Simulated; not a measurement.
# Pt3Al at 4 levels of theory: results, times and hardware

Pt3Al has 4 atoms, and is taken here with a charge of −1 and with spin multiplicity 1. A run at the RPA@HF/def2-TZVP level (157 basis functions) took 14 s, on 4 threads of an Arm Neoverse V2. Every run below took under a minute.

Neighbour distances: Pt–Pt 2.53 Å, Pt–Al 2.32 to 2.69 Å. Single points, run with an electronic-structure code. Settings: def2-TZVPD (172 functions); no search from other starts; core potential; started from an earlier run. Each run used 4 threads of an Arm Neoverse V2.
- PBE-D4: 3.3 s; energy −600.66009 hartree
- r²SCAN-D4: 7.0 s; energy −600.76105 hartree, HOMO–LUMO gap 0.00 eV
- PBE0-D4: 4.3 s; energy −600.47944 hartree, HOMO–LUMO gap 1.27 eV

No ratio to PBE-D4 is drawn for r²SCAN-D4 or PBE0-D4, because of a start from an earlier run.

Another geometry was used too. Neighbour distances: Pt–Pt 2.53 to 2.67 Å, Pt–Al 2.31 to 2.70 Å. The geometry need not be a minimum. Single point, run with an electronic-structure code. Settings: def2-TZVP (157 functions); no search from other starts; core potential. RPA@HF (5 frozen orbitals) took 14 s on 4 threads of an Arm Neoverse V2. Result: energy −598.58232 hartree, correlation energy −1.38135 hartree.

The RPA@HF/def2-TZVP run was launched with `dft run in.yaml --threads 4 --pin off --events-out ev --progress --plain --max-ram 3916MiB`.

Times are wall-clock times, each measured once on a shared host, where other jobs can slow it. The times of the program are those of a development build of December 2026. The results hold for the settings shown, and need not be converged.
